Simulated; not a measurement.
# Timings for C2H9BSi2: LDA, CCSD(T) and more

C2H9BSi2 has 14 atoms, and is taken here as neutral and with spin multiplicity 1. A run at the CCSD(T)/def2-TZVPP level (303 basis functions) took 17 min, on 4 threads of an Arm Neoverse V1.

Neighbour distances include: Si–Si 2.32 Å, Si–C 1.77 Å, B–Si 2.14 Å, C–C 1.45 Å. Single points, run with an electronic-structure code. Each run used 4 threads of an Arm Neoverse V1.

| Method | Basis | Energy (hartree) | Correlation energy (hartree) | HOMO–LUMO gap (eV) | Dipole (D) | Wall time | Notes |
| --- | --- | --- | --- | --- | --- | --- | --- |
| LDA | def2-TZVPP (303 functions) | −682.07674 | – | 3.89 | – | 2.0 s |  |
| revPBE-D4 | def2-TZVPP (303 functions) | −685.34647 | – | 3.92 | – | 3.3 s |  |
| B97M-V | def2-TZVPP (303 functions) | −685.33210 | – | 4.22 | – | 16 s |  |
| r²SCAN-D4 | def2-TZVPP (303 functions) | −685.34314 | – | 4.23 | 1.57 | 8.0 s | also forces |
| BHLYP-D4 | def2-TZVPP (303 functions) | −685.40019 | – | 7.35 | – | 7.0 s |  |
| HSE06-D4 | def2-TZVPP (303 functions) | −685.06952 | – | 4.88 | – | 7.5 s |  |
| PBE0-D4 | def2-TZVPP (303 functions) | −685.09086 | – | 5.65 | – | 8.0 s |  |
| B2PLYP | def2-TZVPP (303 functions) | −685.10436 | – | – | – | 12 s | 13 frozen orbitals |
| MP2 | def2-QZVPP (581 functions) | −684.28497 | −0.76102 | – | – | 41 s | 13 frozen orbitals |
| RPA@PBE | def2-TZVPP (303 functions) | −684.71572 | −1.27418 | – | – | 8.5 s | 13 frozen orbitals |
| CCSD(T) | def2-TZVPP (303 functions) | −684.31131 | −0.80995 | – | – | 17 min | 13 frozen orbitals |

On like hardware and at like settings, B2PLYP/def2-TZVPP took about 5.7 times as long as LDA/def2-TZVPP, RPA@PBE/def2-TZVPP about 4.2 times and CCSD(T)/def2-TZVPP about 500 times. No ratio to LDA/def2-TZVPP is drawn for r²SCAN-D4/def2-TZVPP or MP2/def2-QZVPP, since the runs differ in settings.

The CCSD(T)/def2-TZVPP run was launched with `dft run in.yaml --threads 4 --pin off --events-out ev --progress --plain --max-ram 10444MiB`.

Times are wall-clock times, each measured once on a host shared with other jobs, which makes it rough. The program was a development build of December 2026, and later builds may differ in speed. Unless noted, its times include a search for a lower state from other starts. Results belong to these settings; their convergence is not shown here.
